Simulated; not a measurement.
# The cost of calculations on C3H4FNSSi

C3H4FNSSi (SMILES Fc1cnc([SiH3])s1) has 11 atoms, and is taken here as neutral and with spin multiplicity 1. A run at the CCSD(T)/def2-SVP level (126 basis functions) took 11 s, on 2 threads of an Intel Xeon 6975P-C (Granite Rapids). Every run below took under a minute.

Neighbour distances include: C–S 1.74 to 1.77 Å, Si–C 1.89 Å, C–F 1.32 Å, C–N 1.31 to 1.37 Å. Single points, computed with an electronic-structure code. Each one ran with 2 threads of an Intel Xeon 6975P-C (Granite Rapids).

| Method | Basis | Energy (hartree) | Correlation energy (hartree) | Wall time | Notes |
| --- | --- | --- | --- | --- | --- |
| MP2 | def2-TZVPP (295 functions) | −957.58240 | −1.21148 | 9.3 s | 15 frozen orbitals |
| CCSD(T) | def2-SVP (126 functions) | −956.85246 | −1.04450 | 11 s | 15 frozen orbitals |

No ratio is drawn from the two times, since the runs differ in settings.

Another geometry was used too. Neighbour distances include: C–S 1.73 to 1.76 Å, Si–C 1.88 Å, C–F 1.33 Å, C–N 1.29 to 1.35 Å. Single point, run with an electronic-structure code. Settings: def2-SVP (126 functions); no search from other starts. r²SCAN-D4 took 1.5 s on 2 threads of an Intel Xeon 6975P-C (Granite Rapids). Result: energy −958.36225 hartree, HOMO–LUMO gap 4.54 eV.

The CCSD(T)/def2-SVP run was launched with `dft run input.yaml --threads 2 --pin off --max-ram 5220MiB --events-out events.jsonl --progress --plain --runs-dir runs`.

Each time is the wall time of a single run on a shared host, where other jobs can slow it. The program was a development build of December 2026, and later builds may differ in speed. Unless noted, its times include a search for a lower state from other starts. Results belong to these settings; their convergence is not shown here.
